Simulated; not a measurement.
# C2H4F2OSi: results and run times by method

C2H4F2OSi (SMILES FC=CO[SiH2]F) has 10 atoms, and is taken here as neutral and with spin multiplicity 1. A run at the CCSD(T)/def2-SVP level (108 basis functions) took 13 s, on 2 threads of an Intel Xeon at 2.7 GHz. Every run below took under a minute.

Neighbour distances include: Si–F 1.62 Å, Si–O 1.67 Å, C–F 1.35 Å, C–O 1.35 Å. Single points, run with an electronic-structure code. Each one ran with 2 threads of an Intel Xeon at 2.7 GHz.
- MP2 (def2-TZVPP, 253 functions; 10 frozen orbitals): 7.5 s; energy −642.13983 hartree, correlation energy −1.16546 hartree
- CCSD(T) (def2-SVP, 108 functions; 10 frozen orbitals): 13 s; energy −641.39357 hartree, correlation energy −0.96654 hartree

No ratio is drawn from the two times, since the runs differ in settings.

Another geometry was used too. Neighbour distances include: Si–F 1.61 Å, Si–O 1.62 Å, C–F 1.34 Å, C–O 1.34 Å. Single point, computed with an electronic-structure code. Settings: def2-SVP (108 functions); no search from other starts. r²SCAN-D4 took 1.4 s on 2 threads of an Intel Xeon at 2.7 GHz. Result: energy −642.50956 hartree.

The CCSD(T)/def2-SVP run was launched with `dft run input.yaml --threads 2 --pin off --max-ram 4350MiB --events-out events.jsonl --progress --plain --runs-dir runs`.

Times are wall-clock times, each measured once on a shared host, where other jobs can slow it. The program was a development build of December 2026, and later builds may differ in speed. Unless noted, its times include a search for a lower state from other starts. The results hold for the settings shown, and need not be converged.
